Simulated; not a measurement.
# The cost of calculations on In2H4Cl2

In2H4Cl2 (SMILES [Cl+]1[InH2-][Cl+][InH2-]1) has 8 atoms, and is taken here as neutral and with spin multiplicity 1. A run at the CCSD(T)/def2-TZVPP level (240 basis functions) took 72 s, on 4 threads of an Intel Xeon Platinum 8259CL (Cascade Lake). Every run below took under five minutes.

Neighbour distances: In–Cl 2.56 Å, In–H 1.70 Å. Single points, run with an electronic-structure code. Settings: core potential. Each run used 4 threads of an Intel Xeon Platinum 8259CL (Cascade Lake).

| Method | Basis | Energy (hartree) | Correlation energy (hartree) | HOMO–LUMO gap (eV) | Wall time | Notes |
| --- | --- | --- | --- | --- | --- | --- |
| LDA | def2-TZVPP (240 functions) | −1299.55793 | – | 4.90 | 2.2 s |  |
| revPBE-D4 | def2-TZVPP (240 functions) | −1303.14621 | – | 5.22 | 9.9 s |  |
| B97M-V | def2-TZVPP (240 functions) | −1302.98546 | – | 5.67 | 8.0 s |  |
| r²SCAN-D4 | def2-TZVPP (240 functions) | −1303.29128 | – | 5.80 | 6.0 s | also forces |
| BHLYP-D4 | def2-TZVPP (240 functions) | −1303.05879 | – | 8.90 | 7.5 s |  |
| HSE06-D4 | def2-TZVPP (240 functions) | −1302.88527 | – | 6.34 | 7.0 s |  |
| PBE0-D4 | def2-TZVPP (240 functions) | −1302.90458 | – | 7.09 | 5.5 s |  |
| B2PLYP | def2-TZVPP (240 functions) | −1302.50883 | – | – | 11 s | 18 frozen orbitals |
| MP2 | def2-QZVPP (424 functions) | −1301.30694 | −1.39473 | – | 21 s | 18 frozen orbitals |
| RPA@PBE | def2-TZVPP (240 functions) | −1301.32373 | −1.51546 | – | 6.0 s | 18 frozen orbitals |
| CCSD(T) | def2-TZVPP (240 functions) | −1300.93145 | −1.04834 | – | 72 s | 18 frozen orbitals |

With matching settings and hardware, B2PLYP/def2-TZVPP took about 5.1 times as long as LDA/def2-TZVPP, RPA@PBE/def2-TZVPP about 2.8 times and CCSD(T)/def2-TZVPP about 33 times. No ratio to LDA/def2-TZVPP is drawn for r²SCAN-D4/def2-TZVPP or MP2/def2-QZVPP, since the runs differ in settings.

The CCSD(T)/def2-TZVPP run was launched with `dft run in.yaml --threads 4 --pin off --events-out ev --progress --plain --max-ram 10444MiB`.

Each time is the wall time of a single run on a shared host, where other jobs can slow it. The times of the program are those of a development build of December 2026. Unless noted, its times include a search for a lower state from other starts. Results belong to these settings; their convergence is not shown here.
